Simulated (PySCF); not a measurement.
# Timings for C8H11FO: B97-2 and PBE0

C8H11FO (SMILES O=C1CC2CCC1C2CF) has 21 atoms, and is taken here as neutral and with spin multiplicity 1. A run at the PBE0/def2-SVP level (195 basis functions) needed 16 s in PySCF, on 1 thread of an AMD EPYC 7B13 (Zen 3). Every run below took under a minute.

Neighbour distances: C–F 1.37 Å, C–O 1.20 Å, C–C 1.52 to 1.54 Å, C–H 1.09 to 1.10 Å. NMR calculation, run with PySCF 2.14.0 (with in-house routines). Settings: pcSseg-1 (225 functions); density fitting; continuum solvent, cyclohexane. B97-2 took 39 s on 1 thread of an AMD EPYC 7B13 (Zen 3). Result: mean C shielding 116.8 ppm, mean H shielding 29.32 ppm, HOMO–LUMO gap 6.23 eV.

The geometry is the same as above. Single point, computed with PySCF 2.14.0 (with in-house routines). Settings: def2-SVP (195 functions); density fitting; continuum solvent, cyclohexane. PBE0 took 16 s on 1 thread of an AMD EPYC 7B13 (Zen 3). Result: energy −485.63796 hartree, HOMO–LUMO gap 6.59 eV, dipole 3.72 D.

Times are wall-clock times, each measured once on a host shared with other jobs, which makes it rough. The results hold for the settings shown, and need not be converged.
